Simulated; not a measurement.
How long does r²SCAN take for GaSiHOClF?

GaSiHOClF has 6 atoms, and is taken here as neutral and with spin multiplicity 1. A run at the r²SCAN-D4/def2-SVP level (101 basis functions) finished in 4.5 s, on 1 thread of an Arm Neoverse V1. Every run below took under ten seconds.

Neighbour distances include: Ga–Cl 2.43 Å, Si–Cl 2.22 Å, Si–F 1.74 Å, Si–O 1.51 Å. Single points, computed with an electronic-structure code. Each one ran with 1 thread of an Arm Neoverse V1.

Method     Basis                     Energy (hartree)  HOMO–LUMO gap (eV)  Wall time  Notes
r²SCAN-D4  def2-SVP (101 functions)  −2849.58915       3.41                4.5 s      no search from other starts
HF         STO-3G (47 functions)     −2813.48177       –                   2.0 s

No ratio is drawn from the two times, since the runs differ in settings.

The r²SCAN-D4/def2-SVP run was launched with:
    dft run input.yaml --threads 1 --pin off --max-ram 2610MiB --events-out events.jsonl --progress --plain --runs-dir runs

Each time is the wall time of a single run on a shared host, where other jobs can slow it. The times of the program are those of a development build of December 2026. Unless noted, its times include a search for a lower state from other starts. Results belong to these settings; their convergence is not shown here.
